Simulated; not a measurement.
What PBE and CCSD(T) cost for C3H7Zn

C3H7Zn has 11 atoms, and is taken here as neutral and with spin multiplicity 2. A run at the CCSD(T)/def2-SVP level (108 basis functions) needed 23 s, on 8 threads of an Arm Neoverse V1.

Neighbour distances: Zn–C 1.91 to 1.94 Å, C–C 1.53 Å, C–H 1.10 to 1.11 Å. Single points, run with an electronic-structure code. Settings: def2-SVP (108 functions); unrestricted. Each run used 8 threads of an Arm Neoverse V1.

Method     Energy (hartree)  Correlation energy (hartree)  Wall time  Notes
BLYP       −1897.49737       –                             1.0 s
PBE        −1897.05376       –                             1.1 s
r²SCAN     −1897.41464       –                             2.4 s
HF         −1895.08189       –                             0.58 s
B3LYP      −1897.55646       –                             1.4 s
CAM-B3LYP  −1897.53637       –                             1.5 s
ωB97M-V    −1897.32419       –                             5.4 s
B2PLYP     −1897.03817       –                             1.7 s      8 frozen orbitals
MP2        −1895.87154       −0.78965                      0.69 s     8 frozen orbitals
RPA@PBE    −1896.24076       −1.19899                      2.2 s      8 frozen orbitals
CCSD(T)    −1895.91549       −0.83360                      23 s       8 frozen orbitals

No ratio to PBE is drawn for the higher levels, because of different settings or searches for a lower state. MP2 gives 95 % of the correlation energy of CCSD(T).

The CCSD(T) run was launched with:
    dft run job.yaml --threads 8 --pin off --max-ram 17400MiB --events-out events.jsonl --progress --plain --runs-dir runs

Times are wall-clock times, each measured once on a host shared with other jobs, which makes it rough. The program was a development build of December 2026, and later builds may differ in speed. Unless noted, its times include a search for a lower state from other starts. The results hold for the settings shown, and need not be converged.
